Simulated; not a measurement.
# Lu4La2O9 at 4 levels of theory: results, times and hardware

The system is a crystal of composition Lu4La2O9. A run at the HSE06 level (15 atoms, 4×4×2 k mesh) took 2.0 min, on one NVIDIA H100 GPU and 2 threads of an AMD EPYC 7R13 (Zen 3).

Cell: 15 atoms, space group C2/m, edges of 7.416, 7.416 and 8.680 Å, angles of 101.1°, 101.1° and 27°, 14.18 Å³ per atom. Single points with forces, stress and bands on a path, run with an electronic-structure code. Settings: no spin polarisation. Each one ran with one NVIDIA H100 GPU and 2 threads of an AMD EPYC 7R13 (Zen 3).
- PBE (plane waves to 420 eV with PAW; 8×8×4 mesh): 12 s; gap 3.22 eV, pressure 3.1 GPa, largest force 0.151 eV/Å
- r²SCAN (plane waves to 500 eV with PAW; 8×8×4 mesh): 23 s; gap 3.64 eV, pressure 0.0 GPa, largest force 0.003 eV/Å
- HSE06 (plane waves to 420 eV with PAW; 4×4×2 mesh): 2.0 min; gap 4.79 eV, pressure 0.5 GPa, largest force 0.232 eV/Å
- PBE0 (plane waves to 420 eV with PAW; 4×4×2 mesh): 1.9 min; gap 5.54 eV, pressure 0.5 GPa, largest force 0.225 eV/Å

No ratio to PBE is drawn for r²SCAN, HSE06 or PBE0, since the runs differ in settings.

Starting cell: 15 atoms, space group C2/m, edges of 7.470, 7.470 and 8.730 Å, angles of 101.2°, 101.2° and 27.1°, 14.48 Å³ per atom. Relaxation of cell and atoms, run with an electronic-structure code. Further output: fields on a grid. Settings: plane waves to 500 eV with PAW; an 8×8×4 k mesh; no spin polarisation. r²SCAN took 66 s on one NVIDIA H100 GPU and 2 threads of an AMD EPYC 7R13 (Zen 3). Result: relaxed volume 14.18 Å³/atom, gap 3.64 eV.

Each time is the wall time of a single run on a host shared with other jobs, which makes it rough. Other jobs may have used the GPU too. The program was a development build of December 2026, and later builds may differ in speed. Gaps are read on the k mesh, which can miss the band edges. The results hold for the settings shown, and need not be converged.
